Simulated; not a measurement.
# CH5BGeZn at 2 levels of theory: results, times and hardware

CH5BGeZn has 9 atoms, and is taken here as neutral and with spin multiplicity 1. A run at the r²SCAN-D4/def2-SVP level (116 basis functions) needed 2.6 s, on 2 threads of an Arm Neoverse V1. Every run below took under ten seconds.

Neighbour distances include: Ge–C 2.00 Å, Zn–B 2.12 Å, B–C 1.61 Å, Ge–H 1.69 Å. Single points, run with an electronic-structure code. Hardware for each run: 2 threads of an Arm Neoverse V1.
- r²SCAN-D4 (def2-SVP, 116 functions; no search from other starts): 2.6 s; energy −3921.65366 hartree
- HF (STO-3G, 51 functions): 2.1 s; energy −3873.60754 hartree

No ratio is drawn from the two times, since the runs differ in settings.

The r²SCAN-D4/def2-SVP run was launched with `dft run input.yaml --threads 2 --pin off --max-ram 4350MiB --events-out events.jsonl --progress --plain --runs-dir runs`.

Each time is the wall time of a single run on a host shared with other jobs, which makes it rough. The program was a development build of December 2026, and later builds may differ in speed. Unless noted, its times include a search for a lower state from other starts. The results hold for the settings shown, and need not be converged.
